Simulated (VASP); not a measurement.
Timings for KSnH3: PBEsol and r²SCAN

The system is a crystal of composition KSnH3. A run at the r²SCAN+rVV10 level (10 atoms, 6×6×6 k mesh) took 9.3 min in VASP, with 1 MPI rank on an AMD EPYC (Zen 5).

Cell: 10 atoms, space group Pm-3m, edges of 6.070 Å, angles of 60°, 15.81 Å³ per atom. Single points, computed with VASP 6.6.1. Settings: no spin polarisation. Each one ran with 1 MPI rank on an AMD EPYC (Zen 5).

Method        Basis                        k mesh  Gap (eV)  Pressure (GPa)  Wall time
PBEsol        PAW (H, K_sv, Sn_d), 500 eV  4×4×4   none      −0.1            61 s
r²SCAN+rVV10  PAW (H, K_sv, Sn_d), 550 eV  6×6×6   none      0.0             9.3 min

No ratio is drawn from the two times, since the runs differ in settings. The time of r²SCAN+rVV10 includes a first step with PBE, which took 1.9 min.

Each step of the r²SCAN+rVV10 run was launched with:
    mpirun -np 1 vasp_std > vasp.out

Each time is the wall time of a single run on a shared host, where other jobs can slow it. The results hold for the settings shown, and need not be converged.
